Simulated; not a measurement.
# How long does CCSD(T) take for CHFSi?

CHFSi has 4 atoms, and is taken here as neutral and with spin multiplicity 1. A run at the CCSD(T)/def2-QZVPP level (214 basis functions) took 55 s, on 1 thread of an Intel Xeon Platinum 8259CL (Cascade Lake). Every run below took under five minutes.

Neighbour distances: Si–C 1.86 Å, C–F 1.33 Å, C–H 1.09 Å. Single points, computed with an electronic-structure code.

| Method | Basis | Energy (hartree) | Correlation energy (hartree) | Wall time | Hardware | Notes |
| --- | --- | --- | --- | --- | --- | --- |
| BLYP | def2-QZVPP (214 functions) | −428.00121 | – | 22 s | 1 thread, Intel Xeon Platinum 8259CL (Cascade Lake) | unrestricted |
| PBE | def2-QZVPP (214 functions) | −427.72075 | – | 28 s | 1 thread, Intel Xeon Platinum 8259CL (Cascade Lake) | unrestricted |
| B97M-V | def2-QZVPP (214 functions) | −427.89477 | – | 81 s | 1 thread, Intel Xeon Platinum 8259CL (Cascade Lake) | unrestricted |
| r²SCAN | def2-QZVPP (214 functions) | −427.91000 | – | 51 s | 1 thread, Intel Xeon Platinum 8259CL (Cascade Lake) | unrestricted |
| HF | def2-QZVPP (214 functions) | −426.78874 | – | 61 s | 1 thread, Intel Xeon Platinum 8259CL (Cascade Lake) | unrestricted |
| B3LYP | def2-QZVPP (214 functions) | −428.03022 | – | 22 s | 1 thread, Intel Xeon Platinum 8259CL (Cascade Lake) | unrestricted |
| PBE0 | def2-QZVPP (214 functions) | −427.73759 | – | 21 s | 1 thread, Intel Xeon Platinum 8259CL (Cascade Lake) | unrestricted |
| ωB97M-V | def2-QZVPP (214 functions) | −427.94818 | – | 49 s | 1 thread, Intel Xeon Platinum 8259CL (Cascade Lake) | unrestricted |
| B2PLYP | def2-QZVPP (214 functions) | −427.80737 | – | 88 s | 1 thread, Intel Xeon Platinum 8259CL (Cascade Lake) | 7 frozen orbitals; unrestricted |
| RPA@PBE | cc-pVDZ (51 functions) | −427.30686 | −0.63438 | 7.0 s | 1 thread, AMD EPYC 7R13 (Zen 3) | 7 frozen orbitals; unrestricted |
| CCSD(T) | def2-QZVPP (214 functions) | −427.36102 | −0.58501 | 55 s | 1 thread, Intel Xeon Platinum 8259CL (Cascade Lake) | 7 frozen orbitals |
| CCSDT(Q) | cc-pVDZ (51 functions) | −427.14267 | −0.42917 | 8.5 s | 1 × NVIDIA H100 + 2 threads, AMD EPYC 7R13 (Zen 3) | 7 frozen orbitals; unrestricted |

No ratio to PBE/def2-QZVPP is drawn for the higher levels, because of different hardware or settings or searches for a lower state. ⟨S²⟩ of the unrestricted determinant reaches 0.62, against 0.00 for a pure spin state. The T1 diagnostic reaches 0.082, so coupled cluster is less dependable here than usual.

The CCSD(T)/def2-QZVPP run was launched with `dft run in.yaml --threads 1 --pin off --events-out ev --progress --plain --max-ram 2393MiB`.

Times are wall-clock times, each measured once on a shared host, where other jobs can slow it. Other jobs may have used the GPU too. The times of the program are those of a development build of December 2026. Unless noted, its times include a search for a lower state from other starts. The results hold for the settings shown, and need not be converged.
